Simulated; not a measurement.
# The cost of calculations on C4H9GaO2

C4H9GaO2 has 16 atoms, and is taken here as neutral and with spin multiplicity 3, which need not be its ground state. A run at the PBE0/def2-SVPD level (236 basis functions) finished in 59 s, on 2 threads of an Intel Xeon at 2.5 GHz (Skylake/Cascade Lake).

Neighbour distances include: Ga–O 1.80 to 2.32 Å, Ga–C 1.96 to 2.01 Å, C–O 1.24 to 1.40 Å, C–C 1.47 Å. Single point, computed with an electronic-structure code. Settings: def2-SVPD (236 functions); unrestricted. PBE0 took 59 s on 2 threads of an Intel Xeon at 2.5 GHz (Skylake/Cascade Lake). Result: energy −2231.95359 hartree.

Neighbour distances include: Ga–O 1.80 to 2.32 Å, Ga–C 1.96 to 2.01 Å, C–O 1.24 to 1.40 Å, C–C 1.47 Å. Single point, computed with an electronic-structure code. Settings: def2-SVP (161 functions); unrestricted; no search from other starts. r²SCAN-D4 took 19 s on 2 threads of an Intel Xeon at 2.5 GHz (Skylake/Cascade Lake). Result: energy −2232.36485 hartree.

The PBE0/def2-SVPD run was launched with `dft run input.yaml --threads 2 --pin off --max-ram 5220MiB --events-out events.jsonl --progress --plain --runs-dir runs`.

Times are wall-clock times, each measured once on a host shared with other jobs, which makes it rough. The times of the program are those of a development build of December 2026. Unless noted, its times include a search for a lower state from other starts. The results hold for the settings shown, and need not be converged.
